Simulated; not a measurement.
# C4H8O at 2 levels of theory: results, times and hardware

C4H8O has 13 atoms, and is taken here as neutral and with spin multiplicity 1. A geometry optimisation at the B3LYP-D4/def2-SVP level (110 basis functions) took 69 s, on 2 threads of an Intel Xeon Platinum 8488C (Sapphire Rapids).

Neighbour distances at the start: C–O 1.41 to 1.47 Å, C–C 1.51 to 1.54 Å, O–H 0.99 Å, C–H 1.02 to 1.14 Å. Geometry optimisation, computed with an electronic-structure code. Settings: def2-SVP (110 functions). B3LYP-D4 took 69 s on 2 threads of an Intel Xeon Platinum 8488C (Sapphire Rapids). Result: energy −232.14216 hartree, dipole 2.45 D.

Neighbour distances at the start: C–O 1.41 to 1.47 Å, C–C 1.51 to 1.54 Å, O–H 0.99 Å, C–H 1.02 to 1.14 Å. Geometry optimisation, run with an electronic-structure code. Settings: 6-31G* (91 functions). revPBE took 19 s on 2 threads of an Arm Neoverse V2. Result: energy −232.21973 hartree, dipole 2.75 D.

The B3LYP-D4/def2-SVP run was launched with `dft run input.yaml --threads 2 --pin off --max-ram 3072MiB --backend cpu --events-out ev --progress --plain --runs-dir out`.

Each time is the wall time of a single run on a shared host, where other jobs can slow it. The times of the program are those of a development build of December 2026. Unless noted, its times include a search for a lower state from other starts. Results belong to these settings; their convergence is not shown here.
